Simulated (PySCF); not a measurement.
# What ωB97X and CAM-B3LYP cost for CeCl4

CeCl4 has 5 atoms, and is taken here as neutral and with spin multiplicity 1. A run at the CAM-B3LYP level (102 basis functions) took 7.8 s in PySCF, on 2 threads of an Arm Neoverse V2, building on an earlier run. Every run below took under ten seconds.

Neighbour distances: Ce–Cl 2.48 Å. Single points with forces, run with PySCF 2.14.0. Settings: Ce lcecp-2-SVP with ECP46, Cl def2-SVP (102 functions); density fitting; started from an earlier run. Each one ran with 2 threads of an Arm Neoverse V2.

| Method | Energy (hartree) | HOMO–LUMO gap (eV) | Wall time |
| --- | --- | --- | --- |
| CAM-B3LYP | −1879.10540 | 9.37 | 7.8 s |
| ωB97X | −1879.08838 | 11.30 | 7.6 s |

No ratio is drawn from the two times, because of a start from an earlier run.

The CAM-B3LYP run was launched with `OMP_NUM_THREADS=2 python run.py`.

Times are wall-clock times, each measured once on a host shared with other jobs, which makes it rough. The results hold for the settings shown, and need not be converged.
